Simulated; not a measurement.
# The cost of calculations on CuSi2H4Cl

CuSi2H4Cl has 8 atoms, and is taken here as neutral and with spin multiplicity 1. A run at the r²SCAN-D4/def2-SVP level (105 basis functions) needed 3.6 s, on 2 threads of an Arm Neoverse V2. Every run below took under ten seconds.

Neighbour distances: Cu–Si 2.26 Å, Si–Cl 2.06 Å, Cu–H 1.54 Å, Si–H 1.49 to 1.51 Å. No bond of normal length joins CuSiH2Cl and SiH2, which come within 2.45 Å. Single points, computed with an electronic-structure code. Each one ran with 2 threads of an Arm Neoverse V2.

| Method | Basis | Energy (hartree) | HOMO–LUMO gap (eV) | Wall time | Notes |
| --- | --- | --- | --- | --- | --- |
| r²SCAN-D4 | def2-SVP (105 functions) | −2681.35250 | 0.72 | 3.6 s | no search from other starts |
| HF | STO-3G (49 functions) | −2648.31901 | – | 1.9 s |  |

No ratio is drawn from the two times, since the runs differ in settings.

The r²SCAN-D4/def2-SVP run was launched with `dft run input.yaml --threads 2 --pin off --max-ram 4350MiB --events-out events.jsonl --progress --plain --runs-dir runs`.

Each time is the wall time of a single run on a shared host, where other jobs can slow it. The times of the program are those of a development build of December 2026. Unless noted, its times include a search for a lower state from other starts. The results hold for the settings shown, and need not be converged.
